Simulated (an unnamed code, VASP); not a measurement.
# How long does r²SCAN take for CdZnO2?

The system is a crystal of composition CdZnO2. A relaxation of cell and atoms at the r²SCAN+rVV10 level (8 atoms, 12×12×2 k mesh) needed 29 s in the unnamed code, on 4 threads of an Arm Neoverse V1.

Starting cell: 8 atoms, space group P6_3/mmc, edges of 3.091, 3.091 and 10.978 Å, angles of 90°, 90° and 120°, 11.35 Å³ per atom. Relaxation of cell and atoms, run with the unnamed code. Settings: plane waves to 500 eV with PAW; a 12×12×2 k mesh; no spin polarisation. r²SCAN+rVV10 took 29 s on 4 threads of an Arm Neoverse V1. Result: relaxed volume 11.31 Å³/atom, gap 0.12 eV.

Another cell: 8 atoms, space group P6_3/mmc, edges of 3.225, 3.225 and 12.354 Å, angles of 90°, 90° and 60°, 13.91 Å³ per atom. Single point with forces and stress, computed with VASP 6.6.1. Settings: plane waves to 600 eV with PAW (Cd, O, Zn); an 11×11×3 k mesh; no spin polarisation; LDA. Result: no gap, pressure −9.6 GPa, largest force 0.229 eV/Å.

The r²SCAN+rVV10 run was launched with `dft run input.yaml --threads 4 --pin off --max-ram 4608MiB --backend cpu --events-out ev --progress --plain --runs-dir out`.

Times are wall-clock times, each measured once on a host shared with other jobs, which makes it rough. The unnamed code was a development build of December 2026, and later builds may differ in speed. Gaps are read on the k mesh, which can miss the band edges. The results hold for the settings shown, and need not be converged.
